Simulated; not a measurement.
C3H6B2N2 at 3 levels of theory: results, times and hardware

C3H6B2N2 (SMILES Bc1ccnn1B) has 13 atoms, and is taken here as neutral and with spin multiplicity 1. A run at the CCSD(T)/def2-SVP level (128 basis functions) needed 57 s, on 2 threads of an AMD EPYC (Zen 3).

Neighbour distances include: N–N 1.36 Å, C–N 1.32 to 1.41 Å, C–C 1.39 to 1.42 Å, B–N 1.43 Å. Single points, run with an electronic-structure code. Each run used 2 threads of an AMD EPYC (Zen 3).

Method   Basis                       Energy (hartree)  Correlation energy (hartree)  Wall time  Notes
MP2      def2-TZVPP (301 functions)  −276.51320        −1.07182                      25 s       7 frozen orbitals
CCSD(T)  def2-SVP (128 functions)    −276.09885        −0.96419                      57 s       7 frozen orbitals

No ratio is drawn from the two times, since the runs differ in settings.

Another geometry was used too. Neighbour distances include: N–N 1.35 Å, C–N 1.31 to 1.39 Å, C–C 1.38 to 1.41 Å, B–N 1.42 Å. Single point, run with an electronic-structure code. Settings: def2-SVP (128 functions); no search from other starts. r²SCAN-D4 took 5.7 s on 2 threads of an AMD EPYC (Zen 3). Result: energy −276.73379 hartree, HOMO–LUMO gap 4.01 eV.

The CCSD(T)/def2-SVP run was launched with:
    dft run input.yaml --threads 2 --pin off --max-ram 5220MiB --events-out events.jsonl --progress --plain --runs-dir runs

Each time is the wall time of a single run on a shared host, where other jobs can slow it. The program was a development build of December 2026, and later builds may differ in speed. Unless noted, its times include a search for a lower state from other starts. The results hold for the settings shown, and need not be converged.
